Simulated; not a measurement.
# What wPBEh and r²SCANh cost for Si2H5Te

Si2H5Te has 8 atoms, and is taken here with a charge of +1 and with spin multiplicity 1. A run at the r²SCANh-D4/def2-mTZVPP level (115 basis functions) finished in 2.9 s, on 4 threads of an Arm Neoverse V1.

Neighbour distances: Si–Te 2.48 to 2.50 Å, Si–H 1.48 to 1.49 Å. Single points with forces, computed with an electronic-structure code. Each run used 4 threads of an Arm Neoverse V1.

| Method | Basis | Energy (hartree) | Wall time | Notes |
| --- | --- | --- | --- | --- |
| wPBEh | ANO-RCC-VTZP (206 functions) | −7375.83636 | 3.0 min |  |
| r²SCANh-D4 | def2-mTZVPP (115 functions) | −849.75944 | 2.9 s | core potential |

No ratio is drawn from the two times, since the runs differ in settings.

The r²SCANh-D4/def2-mTZVPP run was launched with `dft run in.yaml --threads 4 --pin off --events-out ev --progress --plain --max-ram 10444MiB`.

Each time is the wall time of a single run on a host shared with other jobs, which makes it rough. The program was a development build of December 2026, and later builds may differ in speed. Unless noted, its times include a search for a lower state from other starts. The results hold for the settings shown, and need not be converged.
